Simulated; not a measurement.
How long does CCSD(T) take for NbNH2SClF?

NbNH2SClF (SMILES [NH2][Nb]([F])(=[S])[Cl]) has 7 atoms, and is taken here as neutral and with spin multiplicity 1. A run at the CCSD(T)/def2-TZVPP level (230 basis functions) needed 2.6 min, on 4 threads of an AMD EPYC 7R43 (Zen 3). Every run below took under five minutes.

Neighbour distances include: Nb–Cl 2.29 Å, Nb–S 2.13 Å, Nb–F 1.86 Å, Nb–N 1.93 Å. Single points, computed with an electronic-structure code. Hardware for each run: 4 threads of an AMD EPYC 7R43 (Zen 3).

Method      Basis                         Energy (hartree)  Correlation energy (hartree)  HOMO–LUMO gap (eV)  Dipole (D)  Wall time  Notes
LDA         def2-TZVPP (230 functions)    −1067.48307       –                             3.48                –           1.1 s      core potential
revPBE-D4   def2-TZVPP (230 functions)    −1071.38396       –                             3.52                –           1.9 s      core potential
B97M-V      def2-TZVPP (230 functions)    −1071.26299       –                             3.95                –           7.5 s      core potential
r²SCAN-D4   def2-TZVPP (230 functions)    −1071.43141       –                             3.86                3.44        4.3 s      core potential; also forces
HSE06-D4    def2-TZVPP (230 functions)    −1071.03466       –                             4.67                –           3.0 s      core potential
PBE0-D4     def2-TZVPP (230 functions)    −1071.05712       –                             5.44                –           3.4 s      core potential
r²SCANh-D4  def2-TZVPP (230 functions)    −1071.39365       –                             4.59                –           6.0 s      core potential
PBE-QIDH    def2-TZVPP (230 functions)    −1070.80451       –                             –                   –           5.5 s      12 frozen orbitals; core potential
MP2         ANO-RCC-VTZP (224 functions)  −4833.52855       −1.33259                      –                   –           11 s       26 frozen orbitals
RPA@PBE     def2-TZVPP (230 functions)    −1070.63981       −1.96071                      –                   –           4.7 s      12 frozen orbitals; core potential
CCSD(T)     def2-TZVPP (230 functions)    −1070.13452       −1.36969                      –                   –           2.6 min    12 frozen orbitals; core potential

On like hardware and at like settings, PBE-QIDH/def2-TZVPP took about 5.0 times as long as LDA/def2-TZVPP, RPA@PBE/def2-TZVPP about 4.2 times and CCSD(T)/def2-TZVPP about 140 times. No ratio to LDA/def2-TZVPP is drawn for r²SCAN-D4/def2-TZVPP or MP2/ANO-RCC-VTZP, since the runs differ in settings.

The CCSD(T)/def2-TZVPP run was launched with:
    dft run in.yaml --threads 4 --pin off --events-out ev --progress --plain --max-ram 10444MiB

Times are wall-clock times, each measured once on a host shared with other jobs, which makes it rough. The times of the program are those of a development build of December 2026. Unless noted, its times include a search for a lower state from other starts. Results belong to these settings; their convergence is not shown here.
